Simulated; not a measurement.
# What LDA and CCSD(T) cost for SnH2O2F

SnH2O2F (SMILES [OH][Sn]([OH])[F]) has 6 atoms, and is taken here as neutral and with spin multiplicity 2. A run at the CCSD(T)/def2-TZVPP level (171 basis functions) finished in 3.6 min, on 4 threads of an Arm Neoverse V2.

Neighbour distances: Sn–F 1.93 Å, Sn–O 1.96 to 1.97 Å, O–H 0.96 Å. Single points, run with an electronic-structure code. Settings: unrestricted; core potential. Each run used 4 threads of an Arm Neoverse V2.

| Method | Basis | Energy (hartree) | Correlation energy (hartree) | Dipole (D) | Wall time | Notes |
| --- | --- | --- | --- | --- | --- | --- |
| LDA | def2-TZVPP (171 functions) | −463.91523 | – | – | 0.95 s |  |
| BLYP-D4 | def2-TZVPP (171 functions) | −465.89938 | – | – | 1.6 s |  |
| B97M-V | def2-TZVPP (171 functions) | −465.87788 | – | – | 7.5 s |  |
| r²SCAN-D4 | def2-TZVPP (171 functions) | −465.93436 | – | 2.76 | 4.1 s | also forces |
| HSE06-D4 | def2-TZVPP (171 functions) | −465.70059 | – | – | 2.8 s |  |
| PBE0-D4 | def2-TZVPP (171 functions) | −465.71264 | – | – | 2.3 s |  |
| ωB97X-V | def2-TZVPP (171 functions) | −465.85152 | – | – | 6.0 s |  |
| B2PLYP | def2-TZVPP (171 functions) | −465.60747 | – | – | 4.8 s | 7 frozen orbitals |
| MP2 | def2-QZVPP (313 functions) | −465.17907 | −1.31806 | – | 11 s | 7 frozen orbitals |
| RPA@PBE | def2-TZVPP (171 functions) | −465.30610 | −1.53658 | – | 4.4 s | 7 frozen orbitals |
| CCSD(T) | def2-TZVPP (171 functions) | −464.91346 | −1.06841 | – | 3.6 min | 7 frozen orbitals |

No ratio to LDA/def2-TZVPP is drawn for the higher levels, because of different settings or searches for a lower state.

Neighbour distances at the start: Sn–F 1.97 Å, Sn–O 2.03 to 2.04 Å, O–H 0.98 Å. Geometry optimisations, computed with an electronic-structure code. Settings: def2-TZVP (155 functions); unrestricted; core potential. Hardware for each run: 1 thread of an Arm Neoverse N1.

| Method | Energy (hartree) | Correlation energy (hartree) | Dipole (D) | Wall time |
| --- | --- | --- | --- | --- |
| PBE0-D4 | −465.70934 | – | 2.91 | 3.7 min |
| MP2 | −464.87510 | −1.03291 | – | 13 min |

No ratio is drawn from the two times, since the runs differ in settings.

The CCSD(T)/def2-TZVPP run was launched with `dft run in.yaml --threads 4 --pin off --events-out ev --progress --plain --max-ram 10444MiB`.

Times are wall-clock times, each measured once on a shared host, where other jobs can slow it. The times of the program are those of a development build of December 2026. Unless noted, its times include a search for a lower state from other starts. The results hold for the settings shown, and need not be converged.
